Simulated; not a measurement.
# How long does r²SCAN take for CHAlB?

CHAlB (SMILES [B+]=[CH][Al]) has 4 atoms, and is taken here with a charge of +1 and with spin multiplicity 1. A run at the r²SCAN-D4/def2-SVP level (51 basis functions) needed 1.0 s, on 1 thread of an Arm Neoverse V2.

Neighbour distances: Al–C 1.99 Å, B–C 1.36 Å, C–H 1.10 Å. Single points, run with an electronic-structure code. Each run used 1 thread of an Arm Neoverse V2.

| Method | Basis | Energy (hartree) | Wall time | Notes |
| --- | --- | --- | --- | --- |
| r²SCAN-D4 | def2-SVP (51 functions) | −305.29973 | 1.0 s | no search from other starts |
| HF | STO-3G (20 functions) | −300.93150 | 0.08 s |  |

No ratio is drawn from the two times, since the runs differ in settings.

The r²SCAN-D4/def2-SVP run was launched with `dft run input.yaml --threads 1 --pin off --max-ram 2610MiB --events-out events.jsonl --progress --plain --runs-dir runs`.

Each time is the wall time of a single run on a shared host, where other jobs can slow it. The times of the program are those of a development build of December 2026. Unless noted, its times include a search for a lower state from other starts. The results hold for the settings shown, and need not be converged.
